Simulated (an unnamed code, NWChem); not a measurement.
# What PBE0 cost for PHF2

PHF2 has 4 atoms, and is taken here with a charge of −1 and with spin multiplicity 2. A run at the PBE0/def2-TZVPD level (132 basis functions) needed 15 s in the unnamed code, on 1 thread of an Intel Xeon at 2.5 GHz (Skylake/Cascade Lake).

Neighbour distances: P–F 1.62 Å, P–H 1.45 Å. Single point, computed with the unnamed code. Settings: def2-TZVPD (132 functions); unrestricted; no search from other starts. PBE0 took 15 s on 1 thread of an Intel Xeon at 2.5 GHz (Skylake/Cascade Lake). Result: energy −541.43387 hartree.

Another geometry was used too. Neighbour distances: P–F 1.62 Å, P–H 1.42 Å. Single point with forces, computed with NWChem 7.3.0. Settings: 6-31+G*; unrestricted; Cartesian functions; B97-D. Result: energy −541.53929 hartree.

The PBE0/def2-TZVPD run was launched with `dft run input.yaml --threads 1 --pin off --max-ram 2610MiB --events-out events.jsonl --progress --plain --runs-dir runs`.

Times are wall-clock times, each measured once on a shared host, where other jobs can slow it. The times of the unnamed code are those of a development build of December 2026. Results belong to these settings; their convergence is not shown here.
